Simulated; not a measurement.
# BNH5OF3 at 2 levels of theory: results, times and hardware

BNH5OF3 has 11 atoms, and is taken here as neutral and with spin multiplicity 1. A geometry optimisation at the PBE0/def2-SVP level (109 basis functions) took 30 s, on 2 threads of an Intel Xeon 6975P-C (Granite Rapids). Every run below took under a minute.

Neighbour distances at the start include: B–F 1.31 to 1.32 Å, B–O 1.42 Å, F–H 0.91 Å, O–H 0.96 Å. No bond of normal length joins BHOF2, NH3 and HF, which come within 2.18 Å. Geometry optimisation, run with an electronic-structure code. Settings: def2-SVP (109 functions). PBE0 took 30 s on 2 threads of an Intel Xeon 6975P-C (Granite Rapids). Result: energy −456.77399 hartree, dipole 2.69 D.

Neighbour distances at the start include: B–F 1.35 to 1.36 Å, B–O 1.43 Å, F–H 0.93 Å, O–H 0.97 Å. No bond of normal length joins BHOF2, HF and NH3, which come within 2.27 Å. Geometry optimisation, computed with an electronic-structure code. Settings: 6-31G (64 functions). CAM-B3LYP-D4 took 41 s on 2 threads of an Arm Neoverse V2. Result: energy −457.34788 hartree, dipole 8.14 D.

The PBE0/def2-SVP run was launched with `dft run input.yaml --threads 2 --pin off --max-ram 3072MiB --backend cpu --events-out ev --progress --plain --runs-dir out`.

Each time is the wall time of a single run on a shared host, where other jobs can slow it. The times of the program are those of a development build of December 2026. Unless noted, its times include a search for a lower state from other starts. Results belong to these settings; their convergence is not shown here.
